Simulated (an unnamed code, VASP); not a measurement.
# Timings for V3AlN4: r²SCAN

The system is a crystal of composition V3AlN4. A relaxation of cell and atoms at the r²SCAN level (8 atoms, 4×4×4 k mesh) needed 68 s in the unnamed code, on 2 threads of a virtual AMD Turin (Zen 5).

Starting cell: 8 atoms, space group P-43m, edges of 4.804 Å, angles of 90°, 13.86 Å³ per atom. Relaxation of cell and atoms, run with the unnamed code. Further output: populations. Settings: plane waves to 500 eV with PAW; a 4×4×4 k mesh; spin-polarised. r²SCAN took 68 s on 2 threads of a virtual AMD Turin (Zen 5). Result: relaxed volume 11.30 Å³/atom, no gap, net moment 6.00 μB.

Starting cell: 8 atoms, space group P-4m2, edges of 3.264, 3.264 and 9.232 Å, angles of 90°, 12.29 Å³ per atom. Relaxation of cell and atoms, run with VASP 6.6.1. Further output: populations. Settings: plane waves to 600 eV with PAW (Al, N, V_sv); a 6×6×2 k mesh; spin-polarised; PBE. Result: relaxed volume 10.93 Å³/atom, no gap, net moment 0.41 μB.

The r²SCAN run was launched with `dft run input.yaml --threads 2 --pin off --max-ram 5120MiB --backend cpu --events-out ev --progress --plain --runs-dir out`.

Times are wall-clock times, each measured once on a host shared with other jobs, which makes it rough. The times of the unnamed code are those of a development build of December 2026. With spin, its times can include a search for a lower state. Some runs may not have reached the lowest state. The results hold for the settings shown, and need not be converged.
